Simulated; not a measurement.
How long does r²SCAN take for AlSiH4OClF?

AlSiH4OClF (SMILES [F][AlH][OH+][SiH2]Cl) has 9 atoms, and is taken here with a charge of +1 and with spin multiplicity 1. A run at the r²SCAN-D4/def2-SVP level (102 basis functions) needed 6.9 s, on 1 thread of an Intel Xeon at 2.5 GHz (Skylake/Cascade Lake). Every run below took under ten seconds.

Neighbour distances include: Si–Cl 1.95 Å, Al–F 1.63 Å, Si–O 1.98 Å, Al–O 1.76 Å. Single points, computed with an electronic-structure code. Hardware for each run: 1 thread of an Intel Xeon at 2.5 GHz (Skylake/Cascade Lake).

Method     Basis                     Energy (hartree)  HOMO–LUMO gap (eV)  Wall time  Notes
r²SCAN-D4  def2-SVP (102 functions)  −1168.88355       6.77                6.9 s      no search from other starts
HF         STO-3G (41 functions)     −1153.40660       –                   1.4 s

No cost ratio is given, since the runs differ in settings.

The r²SCAN-D4/def2-SVP run was launched with:
    dft run input.yaml --threads 1 --pin off --max-ram 2610MiB --events-out events.jsonl --progress --plain --runs-dir runs

Each time is the wall time of a single run on a shared host, where other jobs can slow it. The program was a development build of December 2026, and later builds may differ in speed. Unless noted, its times include a search for a lower state from other starts. The results hold for the settings shown, and need not be converged.
